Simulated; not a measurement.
# CaP2H6O9 at 2 levels of theory: results, times and hardware

The system is a periodic cell of composition CaP2H6O9. A run at the r²SCAN level (36 atoms, 5×4×2 k mesh) took 4.3 min, on 1 thread of an Arm Neoverse V1.

Cell: 36 atoms, space group P-1, edges of 5.662, 6.294 and 11.964 Å, angles of 93°, 96.6° and 114.2°, 10.67 Å³ per atom. Single points with forces, stress, populations, fields on a grid and field gradients, run with an electronic-structure code. Settings: a 5×4×2 k mesh; no spin polarisation. Each one ran with 1 thread of an Arm Neoverse V1.

| Method | Basis | Gap (eV) | Pressure (GPa) | Largest force (eV/Å) | Wall time |
| --- | --- | --- | --- | --- | --- |
| PBE | PAW, 420 eV | 5.57 | 0.7 | 0.184 | 2.5 min |
| r²SCAN | PAW, 500 eV | 6.13 | −3.7 | 0.720 | 4.3 min |

No ratio is drawn from the two times, since the runs differ in settings.

The r²SCAN run was launched with `dft run input.yaml --threads 1 --pin off --max-ram 2560MiB --backend cpu --events-out ev --progress --plain --runs-dir out`.

Each time is the wall time of a single run on a host shared with other jobs, which makes it rough. The program was a development build of December 2026, and later builds may differ in speed. Gaps are read on the k mesh, which can miss the band edges. The results hold for the settings shown, and need not be converged.
